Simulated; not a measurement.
# C2HGeTe at 2 levels of theory: results, times and hardware

C2HGeTe (SMILES C1=[C]2[Ge]=[Te]12) has 5 atoms, and is taken here as neutral and with spin multiplicity 2. A run at the r²SCAN-D4/def2-SVP level (91 basis functions) took 1.8 s, on 2 threads of an Intel Xeon 6975P-C (Granite Rapids). Every run below took under ten seconds.

Neighbour distances include: Ge–Te 2.68 Å, C–Te 2.25 to 2.36 Å, Ge–C 1.91 Å, C–C 1.27 Å. Single points, computed with an electronic-structure code. Settings: unrestricted. Each one ran with 2 threads of an Intel Xeon 6975P-C (Granite Rapids).

| Method | Basis | Energy (hartree) | Wall time | Notes |
| --- | --- | --- | --- | --- |
| r²SCAN-D4 | def2-SVP (91 functions) | −2421.46100 | 1.8 s | no search from other starts; core potential |
| HF | STO-3G (56 functions) | −8674.14289 | 1.7 s |  |

No ratio is drawn from the two times, since the runs differ in settings. ⟨S²⟩ of the unrestricted determinant reaches 0.97, against 0.75 for a pure spin state.

The r²SCAN-D4/def2-SVP run was launched with `dft run input.yaml --threads 2 --pin off --max-ram 4350MiB --events-out events.jsonl --progress --plain --runs-dir runs`.

Times are wall-clock times, each measured once on a host shared with other jobs, which makes it rough. The times of the program are those of a development build of December 2026. Unless noted, its times include a search for a lower state from other starts. The results hold for the settings shown, and need not be converged.
